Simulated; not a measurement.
# The cost of calculations on TaNH

TaNH has 3 atoms, and is taken here with a charge of +1 and with spin multiplicity 5, which need not be its ground state. A run at the CCSD(T)/def2-QZVPP level (168 basis functions) needed 26 s, on one NVIDIA H100 GPU and 2 threads of an AMD EPYC 7R13 (Zen 3).

Neighbour distances: Ta–N 1.71 Å, N–H 1.02 Å. Single points, computed with an electronic-structure code. Settings: unrestricted; core potential.

| Method | Basis | Energy (hartree) | Correlation energy (hartree) | Wall time | Hardware | Notes |
| --- | --- | --- | --- | --- | --- | --- |
| PBE | def2-SVP (51 functions) | −111.81480 | – | 11 s | 1 thread, Arm Neoverse V1 |  |
| r²SCAN | def2-SVP (51 functions) | −111.85468 | – | 29 s | 1 thread, Arm Neoverse V1 |  |
| HF | def2-SVP (51 functions) | −111.00870 | – | 0.93 s | 1 thread, Arm Neoverse V1 |  |
| B3LYP | def2-SVP (51 functions) | −111.86751 | – | 3.2 s | 1 thread, Arm Neoverse V1 |  |
| PBE0 | def2-SVP (51 functions) | −111.78023 | – | 3.1 s | 1 thread, Arm Neoverse V1 |  |
| ωB97M-V | def2-SVP (51 functions) | −111.74035 | – | 28 s | 1 thread, Arm Neoverse V1 |  |
| B2PLYP | def2-SVP (51 functions) | −111.60493 | – | 5.5 s | 1 thread, Arm Neoverse V1 | 5 frozen orbitals |
| RPA@PBE | def2-SVP (51 functions) | −111.33347 | −0.34803 | 14 s | 1 thread, Arm Neoverse V1 | 5 frozen orbitals |
| CCSD(T) | def2-SVP (51 functions) | −111.22142 | −0.21272 | 7.0 s | 1 thread, Arm Neoverse V1 | 5 frozen orbitals |
| CCSD(T) | def2-QZVPP (168 functions) | −111.37317 | −0.27849 | 26 s | 1 × NVIDIA H100 + 2 threads, AMD EPYC 7R13 (Zen 3) | 5 frozen orbitals |
| CCSDT(Q) | def2-SVP (51 functions) | −111.22258 | −0.21388 | 56 s | 1 thread, Arm Neoverse V1 | 5 frozen orbitals |

No ratio to PBE/def2-SVP is drawn for the higher levels, because of different hardware or settings or searches for a lower state. CCSDT(Q)/def2-SVP lies 1.16 millihartree below CCSD(T)/def2-SVP.

The CCSD(T)/def2-QZVPP run was launched with `dft run in.yaml --threads 2 --pin off --events-out ev --progress --plain --max-ram 24576MiB --backend cuda --devices 0, --max-vram 18GiB`.

Times are wall-clock times, each measured once on a shared host, where other jobs can slow it. Other jobs may have used the GPU too. The program was a development build of December 2026, and later builds may differ in speed. Unless noted, its times include a search for a lower state from other starts. The results hold for the settings shown, and need not be converged.
